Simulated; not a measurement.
What HF and r²SCAN cost for CHB2Si

CHB2Si (SMILES B=BC#[Si]) has 5 atoms, and is taken here as neutral and with spin multiplicity 2. A run at the r²SCAN-D4/def2-SVP level (65 basis functions) took 1.4 s, on 1 thread of an Intel Xeon 6975P-C (Granite Rapids). Every run below took under ten seconds.

Neighbour distances: Si–C 1.76 Å, B–C 1.39 Å, B–B 1.50 Å, B–H 1.16 Å. Single points, run with an electronic-structure code. Settings: unrestricted. Each run used 1 thread of an Intel Xeon 6975P-C (Granite Rapids).

Method     Basis                    Energy (hartree)  Wall time  Notes
r²SCAN-D4  def2-SVP (65 functions)  −377.46364        1.4 s      no search from other starts
HF         STO-3G (25 functions)    −372.09748        1.9 s

No cost ratio is given, since the runs differ in settings. ⟨S²⟩ of the unrestricted determinant reaches 1.86, against 0.75 for a pure spin state.

The r²SCAN-D4/def2-SVP run was launched with:
    dft run input.yaml --threads 1 --pin off --max-ram 2610MiB --events-out events.jsonl --progress --plain --runs-dir runs

Each time is the wall time of a single run on a host shared with other jobs, which makes it rough. The times of the program are those of a development build of December 2026. Unless noted, its times include a search for a lower state from other starts. The results hold for the settings shown, and need not be converged.
